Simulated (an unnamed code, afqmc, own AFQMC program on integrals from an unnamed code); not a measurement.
# Ge2H6O: results and run times by method

Ge2H6O has 9 atoms, and is taken here with a charge of +1 and with spin multiplicity 2. A run at the CCSD(T)/def2-QZVPP level (415 basis functions) finished in 4.7 min in the unnamed code, on one NVIDIA H100 GPU and 1 thread of an AMD EPYC 7R13 (Zen 3).

Neighbour distances: Ge–O 1.78 Å, Ge–H 1.54 Å. The geometry need not be a minimum. Single points, computed with the unnamed code. Settings: unrestricted.

| Method | Basis | Energy (hartree) | Correlation energy (hartree) | Wall time | Hardware | Notes |
| --- | --- | --- | --- | --- | --- | --- |
| PBE | def2-TZVP (163 functions) | −4231.80068 | – | 14 s | 1 thread, AMD EPYC 7R13 (Zen 3) |  |
| r²SCAN | def2-TZVP (163 functions) | −4232.46470 | – | 31 s | 1 thread, AMD EPYC 7R13 (Zen 3) |  |
| B3LYP | def2-TZVP (163 functions) | −4232.61657 | – | 22 s | 1 thread, AMD EPYC 7R13 (Zen 3) |  |
| PBE0 | def2-TZVP (163 functions) | −4231.90378 | – | 21 s | 1 thread, AMD EPYC 7R13 (Zen 3) |  |
| ωB97M-V | def2-TZVP (163 functions) | −4232.23189 | – | 88 s | 1 thread, AMD EPYC 7R13 (Zen 3) |  |
| B2PLYP | def2-TZVP (163 functions) | −4231.62218 | – | 36 s | 1 thread, AMD EPYC 7R13 (Zen 3) | 29 frozen orbitals |
| CCSD(T) | def2-TZVPP (211 functions) | −4229.31196 | −0.49968 | 38 s | 1 × NVIDIA H100 + 1 thread, AMD EPYC 7R13 (Zen 3) | 29 frozen orbitals |
| CCSD(T) | def2-QZVPP (415 functions) | −4229.43115 | −0.52878 | 4.7 min | 1 × NVIDIA H100 + 1 thread, AMD EPYC 7R13 (Zen 3) | 29 frozen orbitals |

No ratio to PBE/def2-TZVP is drawn for the higher levels, because of different hardware or settings or searches for a lower state.

The geometry is the same as above. Single point, computed with afqmc (an in-house AFQMC program). Settings: def2-TZVP (163 functions); unrestricted; 19 correlated electrons; integrals made beforehand. AFQMC/CISD (phaseless, with the CISD trial state; statistical error 0.54 millihartree) result: energy −4229.30128 hartree.

The CCSD(T)/def2-QZVPP run was launched with `dft run in.yaml --threads 1 --pin off --events-out ev --progress --plain --max-ram 16896MiB --backend cuda --devices 0, --max-vram 18GiB`.

Times are wall-clock times, each measured once on a shared host, where other jobs can slow it. Other jobs may have used the GPU too. The times of the unnamed code are those of a development build of December 2026. Unless noted, its times include a search for a lower state from other starts. Results belong to these settings; their convergence is not shown here.
